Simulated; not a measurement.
# How long does CCSD(T) take for C4Nb?

C4Nb has 5 atoms, and is taken here as neutral and with spin multiplicity 2. A run at the CCSD(T)/def2-TZVPP level (180 basis functions) finished in 2.6 min, on 4 threads of an Intel Xeon 6975P-C (Granite Rapids), building on an earlier run.

Neighbour distances: Nb–C 2.07 to 2.10 Å, C–C 1.45 to 1.63 Å. Single points, run with an electronic-structure code. Settings: unrestricted; no search from other starts; core potential; started from an earlier run. Each run used 4 threads of an Intel Xeon 6975P-C (Granite Rapids).
- PBE-D4 (def2-TZVP, 164 functions; also forces): 2.3 s; energy −208.95993 hartree, dipole 7.28 D
- revPBE-D4 (def2-TZVP, 164 functions): 3.0 s; energy −209.15654 hartree
- r²SCAN-D4 (def2-TZVP, 164 functions): 8.0 s; energy −209.05393 hartree
- LC-ωPBE (def2-TZVP, 164 functions): 4.6 s; energy −208.95810 hartree
- PBE0-D4 (def2-TZVP, 164 functions): 5.0 s; energy −208.91355 hartree
- CCSD(T) (def2-TZVPP, 180 functions; 4 frozen orbitals): 2.6 min; energy −208.60605 hartree, correlation energy −1.08526 hartree

No ratio to PBE-D4/def2-TZVP is drawn for the higher levels, since the runs differ in settings. ⟨S²⟩ of the unrestricted determinant reaches 1.59, against 0.75 for a pure spin state. The T1 diagnostic reaches 0.064, so coupled cluster is less dependable here than usual.

The CCSD(T)/def2-TZVPP run was launched with `dft run in.yaml --threads 4 --pin off --events-out ev --progress --plain --max-ram 4787MiB`.

Times are wall-clock times, each measured once on a shared host, where other jobs can slow it. The times of the program are those of a development build of December 2026. The results hold for the settings shown, and need not be converged.
